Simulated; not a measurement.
# What PBE and HSE06 cost for Sn16Se15

The system is a supercell of composition Sn16Se15 with a charge of −1 per cell. A run at the HSE06 level (31 atoms, 1×1×1 shifted k mesh) finished in 6.0 min, on 8 threads of an Arm Neoverse V2, building on an earlier run. Every run below took under ten minutes.

Cell: 31 atoms, edges of 11.812, 8.416 and 9.117 Å, angles of 90°, 29.24 Å³ per atom. Single points with forces, computed with an electronic-structure code. Settings: a 1×1×1 shifted k mesh; spin-polarised; total moment held. Each one ran with 8 threads of an Arm Neoverse V2.

| Method | Basis | Gap (eV) | Largest force (eV/Å) | Net moment (μB) | Wall time | Notes |
| --- | --- | --- | --- | --- | --- | --- |
| PBE | PAW (an earlier set), 550 eV | 0.21 | 0.028 | 1.00 | 26 s |  |
| r²SCAN | PAW (an earlier set), 500 eV | 0.43 | 0.293 | 1.00 | 38 s |  |
| HSE06 | PAW (an earlier set), 420 eV | – | 0.276 | – | 6.0 min | started from an earlier run; also populations, field gradients and analysis of states |

No ratio to PBE is drawn for r²SCAN or HSE06, since the runs differ in settings. At one k point in this cell, the results of HSE06 may be off.

The HSE06 run was launched with `dft run input.yaml --threads 8 --pin off --max-ram 18841MiB --backend cpu --events-out ev --progress --plain --runs-dir out`.

Each time is the wall time of a single run on a host shared with other jobs, which makes it rough. The times of the program are those of a development build of December 2026. With spin, its times can include a search for a lower state. Gaps lie between the cell's highest filled and lowest empty level on the k mesh. The 1×1×1 mesh is coarse, and a denser one would cost more. Results belong to these settings; their convergence is not shown here.
